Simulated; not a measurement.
# The cost of calculations on C4H12Al2Cl2

C4H12Al2Cl2 has 20 atoms, and is taken here as neutral and with spin multiplicity 1. A run at the CCSD(T)/def2-SVP level (188 basis functions) needed 2.1 s, on one NVIDIA H100 GPU and 2 threads of an AMD EPYC 7R13 (Zen 3), building on an earlier run. Every run below took under ten seconds.

Neighbour distances: Al–Cl 2.34 Å, Al–C 1.94 Å, C–H 1.10 Å. Single points, run with an electronic-structure code. Settings: no search from other starts. Each run used one NVIDIA H100 GPU and 2 threads of an AMD EPYC 7R13 (Zen 3).

| Method | Basis | Energy (hartree) | Correlation energy (hartree) | HOMO–LUMO gap (eV) | Wall time | Notes |
| --- | --- | --- | --- | --- | --- | --- |
| PBE-D4 | def2-TZVP (344 functions) | −1564.35879 | – | 5.89 | 1.6 s | started from an earlier run |
| revPBE-D4 | def2-TZVP (344 functions) | −1564.94556 | – | 5.99 | 1.8 s | started from an earlier run |
| r²SCAN-D4 | def2-TZVP (344 functions) | −1565.02608 | – | 6.59 | 2.0 s | started from an earlier run |
| HF | STO-3G (68 functions) | −1544.15551 | – | 18.22 | 1.3 s |  |
| PBE0-D4 | def2-TZVP (344 functions) | −1564.51521 | – | 7.98 | 2.2 s | started from an earlier run; also forces |
| MP2 | def2-TZVP (344 functions) | −1562.83694 | −1.22804 | – | 1.7 s | 24 frozen orbitals; started from an earlier run |
| RPA@PBE | def2-TZVP (344 functions) | −1563.61014 | −2.08605 | – | 3.0 s | 24 frozen orbitals; started from an earlier run |
| CCSD(T) | def2-SVP (188 functions) | −1562.07679 | −1.11547 | – | 2.1 s | 24 frozen orbitals; started from an earlier run |

No ratio to PBE-D4/def2-TZVP is drawn for the higher levels, because of different settings or a start from an earlier run.

The CCSD(T)/def2-SVP run was launched with `dft run in.yaml --threads 2 --pin off --events-out ev --progress --plain --max-ram 20480MiB --backend cuda --devices 0, --max-vram 18GiB`.

Times are wall-clock times, each measured once on a host shared with other jobs, which makes it rough. Other jobs may have used the GPU too. The times of the program are those of a development build of December 2026. The results hold for the settings shown, and need not be converged.
